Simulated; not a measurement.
# The cost of calculations on Ta5

Ta5 has 5 atoms, and is taken here with a charge of −1 and with spin multiplicity 1. A run at the RPA@HF/def2-SVPD level (175 basis functions) finished in 57 s, on 4 threads of an Arm Neoverse N1. Every run below took under five minutes.

Neighbour distances: Ta–Ta 2.52 to 3.87 Å. Single points, run with an electronic-structure code. Settings: no search from other starts; core potential. Each run used 4 threads of an Arm Neoverse N1.

| Method | Basis | Energy (hartree) | Correlation energy (hartree) | HOMO–LUMO gap (eV) | Wall time | Notes |
| --- | --- | --- | --- | --- | --- | --- |
| LDA | def2-TZVPD (215 functions) | −284.53219 | – | 0.26 | 4.8 s | started from an earlier run |
| PBE-D4 | def2-TZVPD (215 functions) | −285.17768 | – | 0.28 | 11 s | started from an earlier run; also forces |
| B97M-V | def2-TZVPD (215 functions) | −284.91061 | – | 0.18 | 50 s | started from an earlier run |
| r²SCAN-D4 | def2-TZVPD (215 functions) | −285.07832 | – | 0.41 | 18 s | started from an earlier run |
| PBE0-D4 | def2-TZVPD (215 functions) | −284.86178 | – | 1.36 | 23 s | started from an earlier run |
| MP2 | def2-TZVPD (215 functions) | −283.77655 | −2.34132 | – | 74 s | no frozen orbitals; started from an earlier run |
| RPA@HF | def2-SVPD (175 functions) | −282.99324 | −1.62668 | – | 57 s | no frozen orbitals |

No ratio to PBE-D4/def2-TZVPD is drawn for the higher levels, since the runs differ in settings. The highest filled level lies above zero in at least one run, where the extra charge is then held only by the finite basis.

The RPA@HF/def2-SVPD run was launched with `dft run in.yaml --threads 4 --pin off --events-out ev --progress --plain --max-ram 4787MiB`.

Each time is the wall time of a single run on a shared host, where other jobs can slow it. The program was a development build of December 2026, and later builds may differ in speed. Results belong to these settings; their convergence is not shown here.
